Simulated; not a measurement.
# CH2OSSb: results and run times by method

CH2OSSb (SMILES [S+]#C[O][SbH2]) has 6 atoms, and is taken here with a charge of +1 and with spin multiplicity 1. A run at the r²SCAN-D4/def2-SVP level (82 basis functions) took 1.6 s, on 2 threads of an Intel Xeon at 2.5 GHz (Skylake/Cascade Lake). Every run below took under ten seconds.

Neighbour distances: Sb–O 2.35 Å, C–S 1.52 Å, C–O 1.18 Å, Sb–H 1.69 to 1.70 Å. Single points, computed with an electronic-structure code. Each run used 2 threads of an Intel Xeon at 2.5 GHz (Skylake/Cascade Lake).

| Method | Basis | Energy (hartree) | HOMO–LUMO gap (eV) | Wall time | Notes |
| --- | --- | --- | --- | --- | --- |
| r²SCAN-D4 | def2-SVP (82 functions) | −752.47275 | 3.35 | 1.6 s | no search from other starts; core potential |
| HF | STO-3G (48 functions) | −6756.73884 | – | 0.85 s |  |

No cost ratio is given, since the runs differ in settings.

The r²SCAN-D4/def2-SVP run was launched with `dft run input.yaml --threads 2 --pin off --max-ram 4350MiB --events-out events.jsonl --progress --plain --runs-dir runs`.

Times are wall-clock times, each measured once on a shared host, where other jobs can slow it. The times of the program are those of a development build of December 2026. Unless noted, its times include a search for a lower state from other starts. The results hold for the settings shown, and need not be converged.
